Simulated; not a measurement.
# CuSnSi2H2: results and run times by method

CuSnSi2H2 (SMILES [CuH-][Si]#[Si][SnH]) has 6 atoms, and is taken here with a charge of −1 and with spin multiplicity 1. A run at the r²SCAN-D4/def2-SVPD level (130 basis functions) took 2.9 s, on 2 threads of an Intel Xeon 6975P-C (Granite Rapids).

Neighbour distances include: Sn–Si 2.42 Å, Cu–Si 2.25 Å, Si–Si 2.16 Å, Sn–H 1.87 Å. Single points, run with an electronic-structure code. Hardware for each run: 2 threads of an Intel Xeon 6975P-C (Granite Rapids).
- r²SCAN-D4 (def2-SVPD, 130 functions; no search from other starts; core potential): 2.9 s; energy −2434.61634 hartree, HOMO–LUMO gap 0.82 eV
- HF (STO-3G, 65 functions): 5.7 s; energy −8155.69188 hartree

No ratio is drawn from the two times, since the runs differ in settings.

The r²SCAN-D4/def2-SVPD run was launched with `dft run input.yaml --threads 2 --pin off --max-ram 4350MiB --events-out events.jsonl --progress --plain --runs-dir runs`.

Times are wall-clock times, each measured once on a host shared with other jobs, which makes it rough. The times of the program are those of a development build of December 2026. Unless noted, its times include a search for a lower state from other starts. The results hold for the settings shown, and need not be converged.
